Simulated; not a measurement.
# Timings for Li2In30O48: PBEsol and HSE06

The system is a supercell of composition Li2In30O48. A run at the HSE06 level (80 atoms, 1×1×1 shifted k mesh) took 96 s, on one NVIDIA GB200 GPU and 8 threads of an Arm Neoverse V2. Every run below took under five minutes.

Cell: 80 atoms, edges of 10.161 Å, angles of 90°, 13.12 Å³ per atom. Single point with forces, populations and analysis of states, run with an electronic-structure code. Settings: plane waves to 420 eV with PAW; a 1×1×1 shifted k mesh; spin-polarised; symmetry off. HSE06 took 96 s on one NVIDIA GB200 GPU and 8 threads of an Arm Neoverse V2. Result: gap 0.46 eV, largest force 1.392 eV/Å, net moment 4.00 μB.

At one k point in this cell, the results of HSE06 may be off. The forces show that the atoms are well away from equilibrium.

Starting cell: 80 atoms, edges of 10.161 Å, angles of 90°, 13.12 Å³ per atom. Its atoms' positions may differ from those above. Relaxation of the atoms, run with an electronic-structure code. Further output: populations. Settings: plane waves to 420 eV with PAW; a 1×1×1 shifted k mesh; spin-polarised; symmetry off. PBEsol took 7.7 s on one NVIDIA GB200 GPU and 8 threads of an Arm Neoverse V2. Result: gap 0.05 eV, net moment 4.00 μB.

The HSE06 run was launched with `dft run in.yaml --threads 8 --pin off --max-ram 118750MiB --runs-dir r --events-out ev --progress --plain --backend cuda --devices 0, --max-vram 170GiB`.

Each time is the wall time of a single run on a shared host, where other jobs can slow it. Other jobs may have used the GPU too. The times of the program are those of a development build of December 2026. With spin, its times can include a search for a lower state. Gaps lie between the cell's highest filled and lowest empty level on the k mesh. The results hold for the settings shown, and need not be converged.
